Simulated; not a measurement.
# How long does r²SCAN take for ZnGeSiH5F?

ZnGeSiH5F (SMILES F[SiH2][GeH+][ZnH2-]) has 9 atoms, and is taken here as neutral and with spin multiplicity 1. A run at the r²SCAN-D4/def2-SVP level (120 basis functions) took 2.5 s, on 2 threads of an Intel Xeon Platinum 8259CL (Cascade Lake).

Neighbour distances include: Zn–Ge 2.49 Å, Ge–Si 2.39 Å, Si–F 1.62 Å, Ge–H 1.61 Å. Single points, computed with an electronic-structure code. Each run used 2 threads of an Intel Xeon Platinum 8259CL (Cascade Lake).

| Method | Basis | Energy (hartree) | HOMO–LUMO gap (eV) | Wall time | Notes |
| --- | --- | --- | --- | --- | --- |
| r²SCAN-D4 | def2-SVP (120 functions) | −4247.94898 | 2.64 | 2.5 s | no search from other starts |
| HF | STO-3G (55 functions) | −4195.43650 | – | 6.6 s |  |

No ratio is drawn from the two times, since the runs differ in settings.

The r²SCAN-D4/def2-SVP run was launched with `dft run input.yaml --threads 2 --pin off --max-ram 4350MiB --events-out events.jsonl --progress --plain --runs-dir runs`.

Each time is the wall time of a single run on a host shared with other jobs, which makes it rough. The times of the program are those of a development build of December 2026. Unless noted, its times include a search for a lower state from other starts. Results belong to these settings; their convergence is not shown here.
